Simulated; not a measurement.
# How long does CAM-B3LYP take for C2H8BIn?

C2H8BIn (SMILES C[B](C)[InH2]) has 12 atoms, and is taken here as neutral and with spin multiplicity 3, which need not be its ground state. A run at the CAM-B3LYP/x2c-TZVPPall level (265 basis functions) needed 8.0 s, on 4 threads of an Intel Xeon Platinum 8581C (Emerald Rapids). Every run below took under ten seconds.

Neighbour distances: In–B 2.27 Å, B–C 1.56 Å, In–H 1.74 Å, C–H 1.09 to 1.10 Å. Single point, computed with an electronic-structure code. Settings: def2-TZVPD (239 functions); unrestricted; core potential. LC-ωPBE took 7.5 s on 4 threads of an Intel Xeon Platinum 8581C (Emerald Rapids). Result: energy −295.85085 hartree.

Another geometry was used too. Neighbour distances: In–B 2.12 Å, B–C 1.16 to 1.72 Å, In–H 1.91 to 2.06 Å, C–H 0.87 to 1.26 Å. No bond of normal length joins C2H7BIn and H, which come within 1.62 Å. The geometry need not be a minimum. Single point, run with an electronic-structure code. Settings: x2c-TZVPPall (265 functions); unrestricted. CAM-B3LYP took 8.0 s on 4 threads of an Intel Xeon Platinum 8581C (Emerald Rapids). Result: energy −5986.75967 hartree.

The CAM-B3LYP/x2c-TZVPPall run was launched with `dft run in.yaml --threads 4 --pin off --events-out ev --progress --plain --max-ram 10444MiB`.

Each time is the wall time of a single run on a host shared with other jobs, which makes it rough. The times of the program are those of a development build of December 2026. Unless noted, its times include a search for a lower state from other starts. Results belong to these settings; their convergence is not shown here.
